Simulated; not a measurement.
CGeSi: results and run times by method

CGeSi has 3 atoms, and is taken here with a charge of +1 and with spin multiplicity 4, which need not be its ground state. A run at the RPA@PBE/cc-pVDZ level (59 basis functions) finished in 17 s, on 1 thread of an Arm Neoverse V2. Every run below took under a minute.

Neighbour distances: Ge–C 1.87 Å, Si–C 1.75 Å. Single points, computed with an electronic-structure code. Settings: cc-pVDZ (59 functions); unrestricted. Hardware for each run: 1 thread of an Arm Neoverse V2.

Method    Energy (hartree)  Correlation energy (hartree)  Wall time  Notes
PBE       −2403.56948       –                             14 s
r²SCAN    −2404.00892       –                             47 s       also forces
HF        −2401.71501       –                             9.5 s
B3LYP     −2404.13618       –                             24 s
ωB97M-V   −2403.93409       –                             46 s       also forces
ωB97X-V   −2403.80191       –                             37 s
PBE-QIDH  −2403.13222       –                             22 s       20 frozen orbitals
MP2       −2401.89949       −0.18458                      13 s       20 frozen orbitals; density fitting
RPA@PBE   −2402.06605       −0.43027                      17 s       20 frozen orbitals

No ratio to PBE is drawn for the higher levels, because of different settings or searches for a lower state.

The RPA@PBE run was launched with:
    dft run in.yaml --threads 1 --pin off --events-out ev --progress --plain --max-ram 2393MiB

Times are wall-clock times, each measured once on a shared host, where other jobs can slow it. The program was a development build of December 2026, and later builds may differ in speed. Unless noted, its times include a search for a lower state from other starts. Results belong to these settings; their convergence is not shown here.
